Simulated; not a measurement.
# BNHOClF at 2 levels of theory: results, times and hardware

BNHOClF (SMILES FBCl.[N][O]) has 6 atoms, and is taken here as neutral and with spin multiplicity 2. A run at the r²SCAN-D4/def2-SVP level (79 basis functions) finished in 11 s, on 1 thread of an AMD EPYC (Zen 3).

Neighbour distances: B–Cl 1.72 Å, N–O 1.15 Å, B–F 1.32 Å, B–H 1.17 Å. No bond of normal length joins BHClF and NO, which come within 2.15 Å. Single points, computed with an electronic-structure code. Settings: unrestricted. Hardware for each run: 1 thread of an AMD EPYC (Zen 3).

| Method | Basis | Energy (hartree) | Wall time | Notes |
| --- | --- | --- | --- | --- |
| r²SCAN-D4 | def2-SVP (79 functions) | −714.97563 | 11 s | no search from other starts |
| HF | STO-3G (30 functions) | −705.19319 | 1.5 s |  |

No ratio is drawn from the two times, since the runs differ in settings. ⟨S²⟩ of the unrestricted determinant reaches 0.97, against 0.75 for a pure spin state.

The r²SCAN-D4/def2-SVP run was launched with `dft run input.yaml --threads 1 --pin off --max-ram 2610MiB --events-out events.jsonl --progress --plain --runs-dir runs`.

Each time is the wall time of a single run on a host shared with other jobs, which makes it rough. The program was a development build of December 2026, and later builds may differ in speed. Unless noted, its times include a search for a lower state from other starts. Results belong to these settings; their convergence is not shown here.
